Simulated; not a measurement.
Timings for Zr27HO54Cl: PBE, HSE06 and more

The system is a slab of composition Zr27HO54Cl. A run at the HSE06-D3(BJ) level (83 atoms, 1×1×1 k mesh) finished in 13 s, on one NVIDIA H100 GPU and 4 threads of an AMD EPYC 7R13 (Zen 3). Every run below took under a minute.

Cell: 83 atoms, edges of 10.798, 10.798 and 22.847 Å, angles of 90°, 90° and 60°. Single points, run with an electronic-structure code. Settings: a 1×1×1 k mesh; no spin polarisation. Hardware for each run: one NVIDIA H100 GPU and 4 threads of an AMD EPYC 7R13 (Zen 3).

Method        Basis        Gap (eV)  Largest force (eV/Å)  Wall time  Notes
PBE           PAW, 420 eV  3.56      0.617                 2.0 s      also forces
r²SCAN        PAW, 500 eV  4.05      0.608                 4.9 s      also forces
HSE06-D3(BJ)  PAW, 420 eV  5.09      –                     13 s

No ratio to PBE is drawn for r²SCAN or HSE06-D3(BJ), since the runs differ in settings. The gap is 1.53 eV wider with HSE06-D3(BJ) than with PBE. The forces show that the atoms are well away from equilibrium.

Times are wall-clock times, each measured once on a shared host, where other jobs can slow it. Other jobs may have used the GPU too. The program was a development build of December 2026, and later builds may differ in speed. Gaps lie between the cell's highest filled and lowest empty level on the k mesh. Results belong to these settings; their convergence is not shown here.
